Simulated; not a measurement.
# How long does PBE0 take for SiNHTe?

SiNHTe has 4 atoms, and is taken here as neutral and with spin multiplicity 1. A geometry optimisation at the PBE0-D4/def2-TZVP level (124 basis functions) took 45 s, on 2 threads of an Arm Neoverse V2. Every run below took under a minute.

Neighbour distances at the start: Si–Te 2.45 Å, N–Te 1.92 Å, Te–H 1.77 Å. Geometry optimisation, run with an electronic-structure code. Settings: def2-TZVP (124 functions); core potential. PBE0-D4 took 45 s on 2 threads of an Arm Neoverse V2. Result: energy −612.67814 hartree, dipole 1.98 D.

Neighbour distances at the start: Si–Te 2.35 Å, N–Te 1.62 Å, Te–H 1.69 Å. Geometry optimisation, run with an electronic-structure code. Settings: def2-SVP (63 functions); core potential. PBE-D4 took 15 s on 2 threads of an Arm Neoverse V2. Result: energy −612.27297 hartree, dipole 3.50 D.

The PBE0-D4/def2-TZVP run was launched with `dft run in.yaml --threads 2 --pin off --events-out ev --progress --plain --max-ram 4352MiB`.

Each time is the wall time of a single run on a shared host, where other jobs can slow it. The program was a development build of December 2026, and later builds may differ in speed. Unless noted, its times include a search for a lower state from other starts. Results belong to these settings; their convergence is not shown here.
